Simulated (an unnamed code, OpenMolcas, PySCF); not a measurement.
Timings for CH2S: PBE, MP2 and more

CH2S has 4 atoms, and is taken here with a charge of +1 and with spin multiplicity 2.

Neighbour distances: C–S 1.60 Å, C–H 1.09 Å. Single points, run with PySCF 2.14.0. Settings: STO-3G (16 functions); unrestricted. Hardware for each run: 1 thread of an Arm Neoverse V2.

Method   Energy (hartree)  Correlation energy (hartree)  Wall time  Notes
PBE      −432.06897        –                             2.6 s
SVWN5    −430.52450        –                             1.7 s
r²SCAN   −432.26962        –                             4.2 s
B3LYP    −432.30330        –                             3.3 s
M06-2X   −432.30739        –                             4.5 s
PBE0     −432.12960        –                             2.9 s
B2PLYP   −432.09105        –                             3.6 s      6 frozen orbitals
MP2      −431.54877        −0.06716                      0.83 s     6 frozen orbitals
CISD     −431.57883        −0.09722                      0.85 s     6 frozen orbitals
CCSD(T)  −431.59003        −0.10843                      0.91 s     6 frozen orbitals
CCSDT    −431.59086        −0.10925                      1.2 s      6 frozen orbitals

At the same numerical settings on the same kind of machine, B3LYP took about 0.79 times as long as r²SCAN, and B2PLYP about 0.86 times. A ratio under one can come from fewer iterations or a quieter host. No ratio to r²SCAN is drawn for some of the others, because of a very short run. ⟨S²⟩ of the unrestricted determinant reaches 1.21, against 0.75 for a pure spin state. CCSDT lies 0.83 millihartree below CCSD(T). The T1 diagnostic reaches 0.070, so coupled cluster is less dependable here than usual.

Neighbour distances at the start: C–S 1.58 Å, C–H 1.10 Å. Geometry optimisations, computed with the unnamed code. Settings: def2-TZVPP (101 functions); unrestricted. Each run used 2 threads of an Intel Xeon at 2.5 GHz (Skylake/Cascade Lake).

Method     Energy (hartree)  Correlation energy (hartree)  Notes
PBE-D4     −436.92726        –
r²SCAN-D4  −437.09751        –
B3LYP-D4   −437.17155        –
B2PLYP     −436.98765        –                             6 frozen orbitals
MP2        −436.53772        −0.28061                      6 frozen orbitals

No ratio to PBE-D4 is drawn for the higher levels, because of different settings or possibly different numbers of steps. ⟨S²⟩ of the unrestricted determinant reaches 0.92, against 0.75 for a pure spin state.

Neighbour distances: C–S 1.60 Å, C–H 1.09 Å. Single points, computed with OpenMolcas 26.06. Settings: STO-3G (16 functions). Each one ran with 1 thread of an Arm Neoverse V1.

Method   Energy (hartree)  Notes
PBE      −432.06897        unrestricted
r²SCAN   −432.26964        unrestricted
HF       −431.48161        unrestricted
PBE0     −432.12960        unrestricted
CCSD(T)  −431.59068        6 frozen orbitals; restricted open-shell

⟨S²⟩ of the unrestricted determinant reaches 1.21, against 0.75 for a pure spin state.

The MP2/def2-TZVPP run was launched with:
    dft run input.yaml --threads 2 --pin off --max-ram 5120MiB --backend cpu --events-out ev --progress --plain --runs-dir out

Times are wall-clock times, each measured once on a host shared with other jobs, which makes it rough. The results hold for the settings shown, and need not be converged.
